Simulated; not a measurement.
# What PBEsol and r²SCAN cost for Tl2TeCl6

The system is a crystal of composition Tl2TeCl6. A relaxation of cell and atoms at the r²SCAN+rVV10 level (9 atoms, 6×6×6 k mesh) took 2.9 min, on 4 threads of an Arm Neoverse N1.

Starting cell: 9 atoms, space group P-62m, edges of 7.961, 7.961 and 4.119 Å, angles of 90°, 90° and 120°, 25.11 Å³ per atom. Relaxation of cell and atoms, run with an electronic-structure code. Settings: plane waves to 500 eV with PAW; a 6×6×6 k mesh; no spin polarisation. r²SCAN+rVV10 took 2.9 min on 4 threads of an Arm Neoverse N1. Result: relaxed volume 25.38 Å³/atom, gap 1.49 eV.

Starting cell: 9 atoms, space group P-62m, edges of 8.195, 8.195 and 4.473 Å, angles of 90°, 90° and 120°, 28.90 Å³ per atom. Relaxation of cell and atoms, computed with an electronic-structure code. Further output: fields on a grid. Settings: plane waves to 420 eV with PAW; a 6×6×6 k mesh; no spin polarisation. PBEsol took 1.7 min on 4 threads of an Arm Neoverse N1. Result: relaxed volume 25.11 Å³/atom, gap 1.44 eV.

The r²SCAN+rVV10 run was launched with `dft run input.yaml --threads 4 --pin off --max-ram 4608MiB --backend cpu --events-out ev --progress --plain --runs-dir out`.

Times are wall-clock times, each measured once on a host shared with other jobs, which makes it rough. The program was a development build of December 2026, and later builds may differ in speed. Gaps are read on the k mesh, which can miss the band edges. Results belong to these settings; their convergence is not shown here.
